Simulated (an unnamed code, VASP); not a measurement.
Timings for MgPtSb: PBE and r²SCAN

The system is a crystal of composition MgPtSb. A run at the r²SCAN level (6 atoms, 8×8×5 k mesh) took 8.3 min in VASP, with 1 MPI rank on an Intel Xeon Platinum 8375C (Ice Lake).

Starting cell: 6 atoms, space group P4/nmm, edges of 4.075, 4.075 and 7.172 Å, angles of 90°, 19.85 Å³ per atom. Relaxation of cell and atoms, run with the unnamed code. Settings: plane waves to 420 eV with PAW; a 4×4×4 k mesh; no spin polarisation; PBE. Result: relaxed volume 21.23 Å³/atom, no gap.

Another cell: 6 atoms, space group P4/nmm, edges of 4.182, 4.182 and 6.587 Å, angles of 90°, 19.20 Å³ per atom. Single point with forces and stress, computed with VASP 6.6.1. Settings: plane waves to 660 eV with PAW (Mg, Pt, Sb); an 8×8×5 k mesh; no spin polarisation. r²SCAN took 8.3 min with 1 MPI rank on an Intel Xeon Platinum 8375C (Ice Lake). Result: no gap, pressure 1.6 GPa, largest force 1.772 eV/Å.

The forces show that the atoms are well away from equilibrium. The time of r²SCAN includes a first step with PBE, which took 2.4 min.

Each step of the r²SCAN run was launched with:
    mpirun -np 1 vasp_std > vasp.out

Each time is the wall time of a single run on a host shared with other jobs, which makes it rough. The unnamed code was a development build of December 2026. Results belong to these settings; their convergence is not shown here.
